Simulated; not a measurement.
# LiHCl: results and run times by method

LiHCl has 3 atoms, and is taken here as neutral and with spin multiplicity 2. A run at the CCSD(T)/def2-TZVPD level (67 basis functions) needed 12 s, on 1 thread of an Arm Neoverse V2. Every run below took under a minute.

Neighbour distances: Li–Cl 2.77 Å. No bond of normal length joins H and LiCl, which come within 3.06 Å. Single point with forces, run with an electronic-structure code. Settings: def2-TZVPD (67 functions); unrestricted. CCSD(T) took 12 s on 1 thread of an Arm Neoverse V2. Result: energy −467.76569 hartree, correlation energy −0.26223 hartree.

Another geometry was used too. Neighbour distances: Li–Cl 2.51 Å. No bond of normal length joins LiCl and H, which come within 3.08 Å. Single point with forces, computed with an electronic-structure code. Settings: def2-SVPD (47 functions); unrestricted. ωB97X-V took 4.9 s on 1 thread of an Arm Neoverse V2. Result: energy −468.06240 hartree, dipole 9.58 D.

The CCSD(T)/def2-TZVPD run was launched with `dft run input.yaml --threads 1 --pin off --max-ram 2560MiB --backend cpu --events-out ev --progress --plain --runs-dir out`.

Each time is the wall time of a single run on a shared host, where other jobs can slow it. The times of the program are those of a development build of December 2026. Unless noted, its times include a search for a lower state from other starts. The results hold for the settings shown, and need not be converged.
